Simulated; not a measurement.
# What PBE and RPA@PBE cost for C10H6F12FeO6

C10H6F12FeO6 has 35 atoms, and is taken here as neutral and with spin multiplicity 3, which need not be its ground state. A run at the RPA@PBE/def2-SVP level (453 basis functions) finished in 15 s, on one NVIDIA H100 GPU and 2 threads of an AMD EPYC 7R13 (Zen 3), building on an earlier run. Every run below took under a minute.

Neighbour distances include: Fe–O 1.85 to 2.47 Å, C–F 1.35 Å, C–O 1.27 to 1.29 Å, C–C 1.40 to 1.54 Å. Single points, computed with an electronic-structure code. Settings: unrestricted; no search from other starts. Each one ran with one NVIDIA H100 GPU and 2 threads of an AMD EPYC 7R13 (Zen 3).

| Method | Basis | Energy (hartree) | Correlation energy (hartree) | Wall time | Notes |
| --- | --- | --- | --- | --- | --- |
| PBE-D4 | def2-TZVP (949 functions) | −3296.68148 | – | 14 s | density fitting; started from an earlier run |
| revPBE-D4 | def2-TZVP (949 functions) | −3298.25493 | – | 12 s | density fitting; started from an earlier run |
| B97M-V | def2-TZVP (949 functions) | −3298.06703 | – | 30 s | density fitting; started from an earlier run |
| r²SCAN-D4 | def2-TZVP (949 functions) | −3298.00605 | – | 21 s | density fitting; started from an earlier run |
| HF | 6-31G (291 functions) | −3286.25643 | – | 9.0 s |  |
| B3LYP-D4 | 6-31G (291 functions) | −3297.35591 | – | 18 s |  |
| BHLYP-D4 | def2-TZVP (949 functions) | −3297.96600 | – | 22 s | density fitting; started from an earlier run |
| PBE0-D4 | def2-TZVP (949 functions) | −3296.63302 | – | 19 s | density fitting; started from an earlier run |
| MP2 | def2-SVP (453 functions) | −3290.26639 | −4.91119 | 17 s | 33 frozen orbitals; started from an earlier run |
| RPA@PBE | def2-SVP (453 functions) | −3292.29927 | −7.41964 | 15 s | 33 frozen orbitals; started from an earlier run |

No ratio to PBE-D4/def2-TZVP is drawn for the higher levels, because of different settings or a start from an earlier run. ⟨S²⟩ of the unrestricted determinant reaches 2.42, against 2.00 for a pure spin state. A busy host probably lengthened the runs of HF/6-31G and B3LYP-D4/6-31G.

The RPA@PBE/def2-SVP run was launched with `dft run in.yaml --threads 2 --pin off --events-out ev --progress --plain --max-ram 22528MiB --backend cuda --devices 0, --max-vram 18GiB`.

Each time is the wall time of a single run on a shared host, where other jobs can slow it. Other jobs may have used the GPU too. The program was a development build of December 2026, and later builds may differ in speed. The results hold for the settings shown, and need not be converged.
